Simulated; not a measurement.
# The cost of calculations on Ba2Se2

Ba2Se2 has 4 atoms, and is taken here with a charge of −1 and with spin multiplicity 2. A run at the PBE0-D4/def2-TZVPD level (194 basis functions) took 11 s, on 4 threads of an Arm Neoverse V1.

Neighbour distances: Ba–Ba 4.13 Å, Ba–Se 2.94 Å. Single points, computed with an electronic-structure code. Settings: def2-TZVPD (194 functions); unrestricted; no search from other starts; core potential. Each run used 4 threads of an Arm Neoverse V1.
- PBE-D4 (started from an earlier run): 6.5 s; energy −4853.66111 hartree
- r²SCAN-D4 (started from an earlier run): 16 s; energy −4854.34132 hartree
- PBE0-D4: 11 s; energy −4853.77131 hartree

No ratio to PBE-D4 is drawn for r²SCAN-D4 or PBE0-D4, because of different settings or a start from an earlier run. The highest filled level lies above zero in at least one run, where the extra charge is then held only by the finite basis.

The PBE0-D4 run was launched with `dft run in.yaml --threads 4 --pin off --events-out ev --progress --plain --max-ram 4787MiB`.

Each time is the wall time of a single run on a host shared with other jobs, which makes it rough. The times of the program are those of a development build of December 2026. The results hold for the settings shown, and need not be converged.
